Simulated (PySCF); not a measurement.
# The cost of calculations on GeSiH4O2

The system is GeSiH4O2 in a periodic box. A run at the G₀W₀@PBE0 level (8 atoms, 1×1×1 k mesh) finished in 2.1 min in PySCF, on 2 threads of an Intel Xeon at 2.7 GHz, building on an earlier run.

Cell: 8 atoms, edges of 13.000, 14.000 and 12.000 Å, angles of 90°. Single points, run with PySCF 2.14.0. Settings: Gaussian basis pob-tzvp-rev2 (all-electron); a 1×1×1 k mesh; no spin polarisation; integrals read from an earlier run. Each run used 2 threads of an Intel Xeon at 2.7 GHz.

| Method | Gap (eV) | Correlation energy (eV/atom) | Wall time | Notes |
| --- | --- | --- | --- | --- |
| RPA@PBE | – | −3.879 | 1.7 min | 16 frozen bands; time includes a second solve with a finite-size correction |
| G₀W₀@PBE0 | 10.49 | – | 2.1 min | 16 frozen bands |

No ratio is drawn from the two times, because of a start from an earlier run. The 10.49 eV of G₀W₀@PBE0 is a quasiparticle gap; its starting point has 6.28 eV.

The G₀W₀@PBE0 run was launched with `OMP_NUM_THREADS=2 python -u run.py > log`.

Each time is the wall time of a single run on a shared host, where other jobs can slow it. Gaps lie between the cell's highest filled and lowest empty level on the k mesh. Results belong to these settings; their convergence is not shown here.
